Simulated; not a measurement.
Mg2Ti2O3: results and run times by method

The system is a crystal of composition Mg2Ti2O3. A run at the r²SCAN level (7 atoms, 12×12×4 k mesh) took 13 s, on 1 thread of an Intel Xeon 6975P-C (Granite Rapids). Every run below took under a minute.

Cell: 7 atoms, space group P-3m1, edges of 2.953, 2.953 and 10.154 Å, angles of 90°, 90° and 120°, 10.95 Å³ per atom. Single points with forces and stress, run with an electronic-structure code. Settings: no spin polarisation. Hardware for each run: 1 thread of an Intel Xeon 6975P-C (Granite Rapids).

Method  Basis        k mesh   Gap (eV)  Pressure (GPa)  Largest force (eV/Å)  Wall time
PBE     PAW, 420 eV  12×12×2  none      0.0             0.038                 3.2 s
r²SCAN  PAW, 500 eV  12×12×4  none      −4.2            0.115                 13 s

No ratio is drawn from the two times, since the runs differ in settings.

The r²SCAN run was launched with:
    dft run input.yaml --threads 1 --pin off --max-ram 2560MiB --backend cpu --events-out ev --progress --plain --runs-dir out

Times are wall-clock times, each measured once on a shared host, where other jobs can slow it. The program was a development build of December 2026, and later builds may differ in speed. Results belong to these settings; their convergence is not shown here.
